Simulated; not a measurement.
# Timings for CH4OSiTe: PBE, CCSD(T) and more

CH4OSiTe (SMILES O=C[Te][SiH3]) has 8 atoms, and is taken here as neutral and with spin multiplicity 1. A run at the CCSD(T)/def2-TZVPP level (210 basis functions) finished in 1.8 min, on 4 threads of an Arm Neoverse V1. Every run below took under five minutes.

Neighbour distances include: Si–Te 2.49 Å, C–Te 2.16 Å, C–O 1.19 Å, Si–H 1.48 to 1.49 Å. Single points, computed with an electronic-structure code. Settings: core potential. Each one ran with 4 threads of an Arm Neoverse V1.

| Method | Basis | Energy (hartree) | Correlation energy (hartree) | HOMO–LUMO gap (eV) | Dipole (D) | Wall time | Notes |
| --- | --- | --- | --- | --- | --- | --- | --- |
| PBE-D4 | def2-TZVPP (210 functions) | −673.02959 | – | 3.56 | 2.22 | 1.9 s | also forces |
| r²SCAN-D4 | def2-TZVPP (210 functions) | −673.32737 | – | 3.99 | 2.38 | 4.2 s | also forces |
| PBE0-D4 | def2-TZVPP (210 functions) | −673.07070 | – | 5.59 | – | 2.7 s |  |
| ωB97M-V | def2-TZVPP (210 functions) | −673.20806 | – | 9.55 | 2.55 | 10 s | also forces |
| ωB97X-V | def2-TZVPP (210 functions) | −673.20206 | – | 9.85 | – | 7.0 s |  |
| B2PLYP | def2-TZVPP (210 functions) | −672.92405 | – | – | – | 4.4 s | 11 frozen orbitals |
| MP2 | def2-QZVPP (386 functions) | −672.23973 | −1.18003 | – | – | 17 s | 11 frozen orbitals |
| CCSD(T) | def2-TZVPP (210 functions) | −672.06111 | −1.01749 | – | – | 1.8 min | 11 frozen orbitals |

On like hardware and at like settings, r²SCAN-D4/def2-TZVPP took about 2.2 times as long as PBE-D4/def2-TZVPP, and ωB97M-V/def2-TZVPP about 5.3 times. No ratio to PBE-D4/def2-TZVPP is drawn for the other higher levels, since the runs differ in settings.

The CCSD(T)/def2-TZVPP run was launched with `dft run in.yaml --threads 4 --pin off --events-out ev --progress --plain --max-ram 10444MiB`.

Each time is the wall time of a single run on a host shared with other jobs, which makes it rough. The program was a development build of December 2026, and later builds may differ in speed. Unless noted, its times include a search for a lower state from other starts. The results hold for the settings shown, and need not be converged.
